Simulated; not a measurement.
# Timings for YbZnIn: PBE, r²SCAN and more

The system is a crystal of composition YbZnIn. A relaxation of cell and atoms at the r²SCAN level (6 atoms, 9×9×4 k mesh) took 35 s, on 8 threads of an Arm Neoverse V1.

Starting cell: 6 atoms, space group P6_3/mmc, edges of 4.770, 4.770 and 7.212 Å, angles of 90°, 90° and 120°, 23.69 Å³ per atom. Relaxations of cell and atoms, run with an electronic-structure code. Settings: a 9×9×4 k mesh; no spin polarisation.

| Method | Basis | Relaxed volume (Å³/atom) | Gap (eV) | Wall time | Hardware | Notes |
| --- | --- | --- | --- | --- | --- | --- |
| PBE | PAW, 420 eV | 23.41 | none | 14 s | 8 threads, Arm Neoverse V2 | also fields on a grid |
| PBEsol | PAW, 420 eV | 21.86 | none | 23 s | 8 threads, Arm Neoverse V2 | also fields on a grid |
| r²SCAN | PAW, 500 eV | 22.70 | none | 35 s | 8 threads, Arm Neoverse V1 |  |

No ratio to PBE is drawn for r²SCAN, since the runs differ in hardware and settings.

The r²SCAN run was launched with `dft run input.yaml --threads 8 --pin off --max-ram 14336MiB --backend cpu --events-out ev --progress --plain --runs-dir out`.

Times are wall-clock times, each measured once on a host shared with other jobs, which makes it rough. The program was a development build of December 2026, and later builds may differ in speed. The results hold for the settings shown, and need not be converged.
